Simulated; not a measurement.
Timings for C4H: PBE, CCSD(T) and more

C4H has 5 atoms, and is taken here with a charge of +1 and with spin multiplicity 1. A run at the CCSD(T)/def2-TZVPP level (138 basis functions) finished in 7.0 s, on 4 threads of an Arm Neoverse V1, building on an earlier run.

Neighbour distances: C–C 1.37 to 1.56 Å, C–H 1.09 Å. Single points, computed with an electronic-structure code. Settings: no search from other starts. Each one ran with 4 threads of an Arm Neoverse V1.

Method     Basis                       Energy (hartree)  Correlation energy (hartree)  HOMO–LUMO gap (eV)  Wall time  Notes
PBE-D4     def2-TZVP (130 functions)   −152.24311        –                             0.77                0.70 s     started from an earlier run
revPBE-D4  def2-TZVP (130 functions)   −152.41671        –                             0.85                0.65 s     started from an earlier run
B97M-V     def2-TZVP (130 functions)   −152.45570        –                             1.79                2.2 s      started from an earlier run
r²SCAN-D4  def2-TZVP (130 functions)   −152.34189        –                             1.36                1.6 s      started from an earlier run; also forces
HF         6-31G (38 functions)        −151.32569        –                             10.45               0.15 s
B3LYP-D4   6-31G (38 functions)        −152.29399        –                             2.61                0.30 s
PBE0-D4    def2-TZVP (130 functions)   −152.24510        –                             3.37                1.0 s      started from an earlier run
ωB97X-V    def2-TZVP (130 functions)   −152.38927        –                             8.23                2.2 s      started from an earlier run
PBE-QIDH   def2-TZVP (130 functions)   −152.20996        –                             –                   1.3 s      4 frozen orbitals; started from an earlier run
MP2        def2-TZVP (130 functions)   −152.04915        −0.54125                      –                   0.71 s     4 frozen orbitals; started from an earlier run
RPA@PBE    def2-TZVP (130 functions)   −152.34760        −0.87454                      –                   2.2 s      4 frozen orbitals; started from an earlier run
CCSD(T)    def2-TZVPP (138 functions)  −152.10165        −0.59342                      –                   7.0 s      4 frozen orbitals; started from an earlier run

No ratio to PBE-D4/def2-TZVP is drawn for the higher levels, because of different settings or a start from an earlier run.

The CCSD(T)/def2-TZVPP run was launched with:
    dft run in.yaml --threads 4 --pin off --events-out ev --progress --plain --max-ram 3916MiB

Each time is the wall time of a single run on a host shared with other jobs, which makes it rough. The times of the program are those of a development build of December 2026. The results hold for the settings shown, and need not be converged.
